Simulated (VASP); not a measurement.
# What PBE and r²SCAN cost for Pt2H

The system is a crystal of composition Pt2H. A run at the r²SCAN level (3 atoms, 11×11×12 k mesh) finished in 20 min in VASP, with 1 MPI rank on an Intel Xeon.

Starting cell: 3 atoms, space group I4/mmm, edges of 3.904 Å, angles of 125°, 125° and 81.5°, 12.81 Å³ per atom. Relaxation of cell and atoms, computed with VASP 6.6.1. Settings: plane waves to 500 eV with PAW (H, Pt); a 6×6×6 k mesh; no spin polarisation. PBE took 4.7 min with 1 MPI rank on an Intel Xeon Platinum 8481C (Sapphire Rapids). Result: relaxed volume 13.61 Å³/atom, no gap.

Another cell: 3 atoms, space group I4/mmm, edges of 3.703, 3.703 and 3.831 Å, angles of 61.1°, 61.1° and 90°, 12.79 Å³ per atom. Single point with forces and stress, run with VASP 6.6.1. Settings: plane waves to 550 eV with PAW (H, Pt); an 11×11×12 k mesh; no spin polarisation; symmetry off. r²SCAN took 20 min with 1 MPI rank on an Intel Xeon. Result: no gap, pressure −5.2 GPa.

The time of r²SCAN includes a first step with PBE, which took 3.8 min.

Each step of the r²SCAN run was launched with `mpirun -np 1 vasp_std > vasp.out`.

Times are wall-clock times, each measured once on a host shared with other jobs, which makes it rough. Results belong to these settings; their convergence is not shown here.
